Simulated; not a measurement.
CH3NSi2 at 6 levels of theory: results, times and hardware

CH3NSi2 has 7 atoms, and is taken here as neutral and with spin multiplicity 1. A run at the CCSD(T)/def2-TZVPP level (188 basis functions) needed 43 s, on 2 threads of an Arm Neoverse V1. Every run below took under a minute.

Neighbour distances include: Si–Si 2.21 Å, Si–N 1.58 Å, Si–C 1.75 to 1.79 Å, Si–H 1.50 Å. Single points, run with an electronic-structure code. Settings: def2-TZVPP (188 functions). Each run used 2 threads of an Arm Neoverse V1.

Method     Energy (hartree)  Correlation energy (hartree)  HOMO–LUMO gap (eV)  Wall time  Notes
PBE-D4     −673.20431        –                             –                   2.1 s
r²SCAN-D4  −673.50049        –                             –                   4.5 s
B3LYP-D4   −673.65182        –                             –                   2.7 s
PBE0-D4    −673.25133        –                             4.97                3.0 s
ωB97M-V    −673.52545        –                             –                   9.5 s
CCSD(T)    −672.51280        −0.65040                      –                   43 s       12 frozen orbitals

At the same numerical settings on the same kind of machine, r²SCAN-D4 took about 2.1 times as long as PBE-D4, ωB97M-V about 4.5 times and CCSD(T) about 20 times.

The CCSD(T) run was launched with:
    dft run in.yaml --threads 2 --pin off --events-out ev --progress --plain --max-ram 4352MiB

Times are wall-clock times, each measured once on a shared host, where other jobs can slow it. The program was a development build of December 2026, and later builds may differ in speed. Unless noted, its times include a search for a lower state from other starts. The results hold for the settings shown, and need not be converged.
